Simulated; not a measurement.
# CH8BNO3: results and run times by method

CH8BNO3 has 14 atoms, and is taken here as neutral and with spin multiplicity 1. A geometry optimisation at the PBE0-D4/def2-SVP level (124 basis functions) took 47 s, on 4 threads of an Arm Neoverse N1.

Neighbour distances at the start include: B–O 1.36 to 1.37 Å, C–N 1.44 Å, B–N 1.49 Å, O–H 0.96 to 0.97 Å. No bond of normal length joins CH6BNO2 and H2O, which come within 2.24 Å. Geometry optimisation, computed with an electronic-structure code. Settings: def2-SVP (124 functions). PBE0-D4 took 47 s on 4 threads of an Arm Neoverse N1. Result: energy −347.70081 hartree, dipole 2.89 D.

Neighbour distances at the start include: B–O 1.36 Å, C–N 1.45 Å, B–N 1.49 Å, O–H 0.94 to 0.96 Å. No bond of normal length joins CH6BNO2 and H2O, which come within 2.32 Å. Geometry optimisation, run with an electronic-structure code. Settings: cc-pVDZ (124 functions). HF took 87 s on 2 threads of an Arm Neoverse V1. Result: energy −346.42837 hartree, dipole 2.46 D.

The PBE0-D4/def2-SVP run was launched with `dft run input.yaml --threads 4 --pin off --max-ram 5120MiB --backend cpu --events-out ev --progress --plain --runs-dir out`.

Each time is the wall time of a single run on a shared host, where other jobs can slow it. The program was a development build of December 2026, and later builds may differ in speed. Unless noted, its times include a search for a lower state from other starts. Results belong to these settings; their convergence is not shown here.
